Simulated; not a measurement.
How long does HSE06 take for Si18N25?

The system is a supercell of composition Si18N25 with a charge of −2 per cell. A run at the HSE06 level (43 atoms, 1×1×1 shifted k mesh) finished in 16 s, on one NVIDIA GB300 GPU and 8 threads of an Arm Neoverse V2. Every run below took under a minute.

Cell: 43 atoms, edges of 7.625, 7.625 and 8.731 Å, angles of 90°, 90° and 120°, 10.22 Å³ per atom. Single points with forces, populations and analysis of states, computed with an electronic-structure code. Settings: a 1×1×1 shifted k mesh; spin-polarised; symmetry off. Hardware for each run: one NVIDIA GB300 GPU and 8 threads of an Arm Neoverse V2.

Method  Basis        Gap (eV)  Largest force (eV/Å)  Net moment (μB)  Wall time
r²SCAN  PAW, 500 eV  1.35      0.405                 1.00             5.7 s
HSE06   PAW, 420 eV  2.33      0.602                 1.00             16 s

No ratio is drawn from the two times, since the runs differ in settings. At one k point in this cell, the results of HSE06 may be off.

Each time is the wall time of a single run on a shared host, where other jobs can slow it. Other jobs may have used the GPU too. The times of the program are those of a development build of December 2026. With spin, its times can include a search for a lower state. Gaps lie between the cell's highest filled and lowest empty level on the k mesh. The 1×1×1 mesh is coarse, and a denser one would cost more. Results belong to these settings; their convergence is not shown here.
